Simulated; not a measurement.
# The cost of calculations on CH3SiZn

CH3SiZn (SMILES C=[Si][ZnH]) has 6 atoms, and is taken here as neutral and with spin multiplicity 2. A run at the r²SCAN-D4/def2-SVP level (78 basis functions) finished in 3.0 s, on 1 thread of an Intel Xeon 6975P-C (Granite Rapids). Every run below took under ten seconds.

Neighbour distances: Zn–Si 2.37 Å, Si–C 1.77 Å, Zn–H 1.64 Å, C–H 1.08 Å. Single points, run with an electronic-structure code. Settings: unrestricted. Each one ran with 1 thread of an Intel Xeon 6975P-C (Granite Rapids).
- r²SCAN-D4 (def2-SVP, 78 functions; no search from other starts): 3.0 s; energy −2108.21942 hartree
- HF (STO-3G, 35 functions): 7.8 s; energy −2082.11072 hartree

No ratio is drawn from the two times, since the runs differ in settings. ⟨S²⟩ of the unrestricted determinant reaches 2.97, against 0.75 for a pure spin state.

The r²SCAN-D4/def2-SVP run was launched with `dft run input.yaml --threads 1 --pin off --max-ram 2610MiB --events-out events.jsonl --progress --plain --runs-dir runs`.

Times are wall-clock times, each measured once on a host shared with other jobs, which makes it rough. The program was a development build of December 2026, and later builds may differ in speed. Unless noted, its times include a search for a lower state from other starts. Results belong to these settings; their convergence is not shown here.
